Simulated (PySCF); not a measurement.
# C5H11N at 2 levels of theory: results, times and hardware

C5H11N (SMILES CC=CCNC) has 17 atoms, and is taken here as neutral and with spin multiplicity 1. An NMR calculation at the PBE0/pcSseg-1 level (157 basis functions) finished in 20 s in PySCF, on 1 thread of an Arm Neoverse V1.

Neighbour distances: C–N 1.45 to 1.46 Å, C–C 1.32 to 1.50 Å, N–H 1.02 Å, C–H 1.08 to 1.10 Å. NMR calculations, run with PySCF 2.14.0 (with in-house routines). Settings: density fitting. Hardware for each run: 1 thread of an Arm Neoverse V1.

| Method | Basis | Mean C shielding (ppm) | Mean H shielding (ppm) | HOMO–LUMO gap (eV) | Wall time | Notes |
| --- | --- | --- | --- | --- | --- | --- |
| BP86 | 6-31++G** (174 functions) | 121.9 | 28.77 | 4.24 | 35 s |  |
| PBE0 | pcSseg-1 (157 functions) | 109.1 | 28.82 | 6.68 | 20 s | also field gradients |

No cost ratio is given, since the runs differ in settings.

Each time is the wall time of a single run on a shared host, where other jobs can slow it. Results belong to these settings; their convergence is not shown here.
